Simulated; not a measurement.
# The cost of calculations on Pd2Au

Pd2Au has 3 atoms, and is taken here with a charge of +1 and with spin multiplicity 5, which need not be its ground state. A run at the RPA@PBE/def2-TZVP level (120 basis functions) needed 7.0 s, on 4 threads of an Arm Neoverse V1, building on an earlier run. Every run below took under a minute.

Neighbour distances: Pd–Au 2.73 Å, Pd–Pd 2.54 Å. Single points, computed with an electronic-structure code. Settings: def2-TZVP (120 functions); unrestricted; core potential; started from an earlier run. Hardware for each run: 4 threads of an Arm Neoverse V1.

| Method | Energy (hartree) | Correlation energy (hartree) | Wall time | Notes |
| --- | --- | --- | --- | --- |
| PBE-D4 | −391.29889 | – | 7.5 s | no search from other starts |
| revPBE-D4 | −391.43676 | – | 7.5 s | no search from other starts |
| r²SCAN-D4 | −391.35845 | – | 19 s | no search from other starts |
| CAM-B3LYP-D4 | −391.06013 | – | 30 s | no search from other starts |
| LC-ωPBE | −391.22240 | – | 27 s | no search from other starts |
| PBE0-D4 | −391.17715 | – | 27 s |  |
| PBE-QIDH | −390.71121 | – | 21 s | no frozen orbitals; no search from other starts |
| RPA@PBE | −390.28429 | −1.80781 | 7.0 s | no frozen orbitals; no search from other starts |

No ratio to PBE-D4 is drawn for the higher levels, because of different settings or a start from an earlier run.

The RPA@PBE run was launched with `dft run in.yaml --threads 4 --pin off --events-out ev --progress --plain --max-ram 3916MiB`.

Each time is the wall time of a single run on a shared host, where other jobs can slow it. The program was a development build of December 2026, and later builds may differ in speed. Unless noted, its times include a search for a lower state from other starts. The results hold for the settings shown, and need not be converged.
